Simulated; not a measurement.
# CH6InNO: results and run times by method

CH6InNO (SMILES [CH3][In]([NH2])[OH]) has 10 atoms, and is taken here as neutral and with spin multiplicity 3, which need not be its ground state. A run at the PBE0/def2-TZVPD level (224 basis functions) needed 21 s, on 2 threads of an Arm Neoverse V2. Every run below took under a minute.

Neighbour distances include: In–O 2.02 Å, In–N 2.04 Å, In–C 2.17 Å, O–H 0.97 Å. Single point, run with an electronic-structure code. Settings: def2-TZVPD (224 functions); unrestricted; core potential. PBE0 took 21 s on 2 threads of an Arm Neoverse V2. Result: energy −361.57011 hartree.

Another geometry was used too. Neighbour distances include: In–O 1.96 Å, In–N 2.07 Å, In–C 2.21 Å, O–H 0.96 Å. Single point, run with an electronic-structure code. Settings: def2-SVP (98 functions); unrestricted; no search from other starts; core potential. r²SCAN-D4 took 3.3 s on 2 threads of an Arm Neoverse V2. Result: energy −361.51923 hartree.

The PBE0/def2-TZVPD run was launched with `dft run input.yaml --threads 2 --pin off --max-ram 4350MiB --events-out events.jsonl --progress --plain --runs-dir runs`.

Times are wall-clock times, each measured once on a host shared with other jobs, which makes it rough. The times of the program are those of a development build of December 2026. Unless noted, its times include a search for a lower state from other starts. Results belong to these settings; their convergence is not shown here.
